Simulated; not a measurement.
# Timings for C2H7CdNO: HF and r²SCAN

C2H7CdNO has 12 atoms, and is taken here as neutral and with spin multiplicity 1. A run at the r²SCAN-D4/def2-SVP level (122 basis functions) needed 2.7 s, on 2 threads of an Arm Neoverse V1. Every run below took under ten seconds.

Neighbour distances include: Cd–O 2.59 Å, C–O 1.17 Å, C–N 1.18 to 1.41 Å, Cd–H 1.66 to 1.67 Å. No bond of normal length joins C2H5CdNO, H and H, which come within 0.83 Å. Single points, run with an electronic-structure code. Each one ran with 2 threads of an Arm Neoverse V1.
- r²SCAN-D4 (def2-SVP, 122 functions; no search from other starts; core potential): 2.7 s; energy −377.83087 hartree, HOMO–LUMO gap 5.41 eV
- HF (STO-3G, 54 functions): 0.52 s; energy −5617.91266 hartree

No ratio is drawn from the two times, since the runs differ in settings.

The r²SCAN-D4/def2-SVP run was launched with `dft run input.yaml --threads 2 --pin off --max-ram 5220MiB --events-out events.jsonl --progress --plain --runs-dir runs`.

Times are wall-clock times, each measured once on a shared host, where other jobs can slow it. The program was a development build of December 2026, and later builds may differ in speed. Unless noted, its times include a search for a lower state from other starts. Results belong to these settings; their convergence is not shown here.
